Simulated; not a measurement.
# The cost of calculations on C4H2F2Hf

C4H2F2Hf has 9 atoms, and is taken here with a charge of +1 and with spin multiplicity 2. A run at the PBE0/ANO-RCC-VTZP level (312 basis functions) needed 98 s, on 8 threads of an Arm Neoverse V2. Every run below took under five minutes.

Neighbour distances: Hf–F 1.89 Å, Hf–C 2.17 Å, C–C 1.21 Å, C–H 1.07 Å. Single point with forces, run with an electronic-structure code. Settings: ANO-RCC-VTZP (312 functions); unrestricted. PBE0 took 98 s on 8 threads of an Arm Neoverse V2. Result: energy −15432.94812 hartree.

Another geometry was used too. Neighbour distances: Hf–F 1.87 to 1.96 Å, Hf–C 2.13 to 2.15 Å, C–C 1.18 to 1.20 Å, C–H 1.09 to 1.13 Å. The geometry need not be a minimum. Single point with forces, run with an electronic-structure code. Settings: def2-TZVP (238 functions); unrestricted; core potential. ωB97 took 64 s on 8 threads of an Arm Neoverse V2. Result: energy −401.07819 hartree.

The PBE0/ANO-RCC-VTZP run was launched with `dft run in.yaml --threads 8 --pin off --events-out ev --progress --plain --max-ram 18278MiB`.

Times are wall-clock times, each measured once on a host shared with other jobs, which makes it rough. The program was a development build of December 2026, and later builds may differ in speed. Unless noted, its times include a search for a lower state from other starts. Results belong to these settings; their convergence is not shown here.
